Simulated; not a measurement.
How long does CCSD(T) take for CH3LiSi?

CH3LiSi has 6 atoms, and is taken here as neutral and with spin multiplicity 1. A run at the CCSD(T)/def2-TZVPP level (134 basis functions) finished in 4.8 s, on 2 threads of an Arm Neoverse V2. Every run below took under ten seconds.

Neighbour distances include: Si–C 1.78 Å, Li–Si 2.43 Å, Li–C 1.99 Å, Si–H 1.61 Å. Single points, run with an electronic-structure code. Settings: def2-TZVPP (134 functions). Hardware for each run: 2 threads of an Arm Neoverse V2.

Method     Energy (hartree)  Correlation energy (hartree)  HOMO–LUMO gap (eV)  Wall time  Notes
PBE-D4     −336.67457        –                             –                   1.0 s
r²SCAN-D4  −336.84087        –                             –                   2.4 s
B3LYP-D4   −336.93857        –                             –                   1.2 s
PBE0-D4    −336.70846        –                             4.58                1.3 s
ωB97M-V    −336.84759        –                             –                   4.4 s
CCSD(T)    −336.34661        −0.38410                      –                   4.8 s      6 frozen orbitals

At the same numerical settings on the same kind of machine, r²SCAN-D4 took about 2.4 times as long as PBE-D4, ωB97M-V about 4.4 times and CCSD(T) about 4.8 times.

The CCSD(T) run was launched with:
    dft run in.yaml --threads 2 --pin off --events-out ev --progress --plain --max-ram 4352MiB

Times are wall-clock times, each measured once on a shared host, where other jobs can slow it. The program was a development build of December 2026, and later builds may differ in speed. Unless noted, its times include a search for a lower state from other starts. The results hold for the settings shown, and need not be converged.
